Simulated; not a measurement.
# Timings for CdSi63C63: PBE, HSE06 and more

The system is a supercell of composition CdSi63C63 with a charge of −2 per cell. A run at the HSE06 level (127 atoms, 1×1×1 shifted k mesh) took 33 s, on one NVIDIA H100 GPU and 4 threads of an AMD EPYC 7R13 (Zen 3), building on an earlier run. Every run below took under a minute.

Cell: 127 atoms, edges of 12.388 Å, angles of 60°, 10.58 Å³ per atom. Single points with forces, computed with an electronic-structure code. Settings: no spin polarisation. Each run used one NVIDIA H100 GPU and 4 threads of an AMD EPYC 7R13 (Zen 3).

| Method | Basis | k mesh | Gap (eV) | Largest force (eV/Å) | Wall time | Notes |
| --- | --- | --- | --- | --- | --- | --- |
| PBE | PAW (an earlier set), 420 eV | 2×2×2 shifted | none | 0.507 | 14 s | started from an earlier run; also populations and analysis of states |
| r²SCAN | PAW (an earlier set), 500 eV | 2×2×2 shifted | none | 0.571 | 11 s |  |
| HSE06 | PAW (an earlier set), 420 eV | 1×1×1 shifted | – | 0.312 | 33 s | started from an earlier run; also populations and analysis of states |

No ratio to PBE is drawn for r²SCAN or HSE06, since the runs differ in settings. At one k point in this cell, the results of HSE06 may be off.

Times are wall-clock times, each measured once on a shared host, where other jobs can slow it. Other jobs may have used the GPU too. The program was a development build of December 2026, and later builds may differ in speed. Results belong to these settings; their convergence is not shown here.
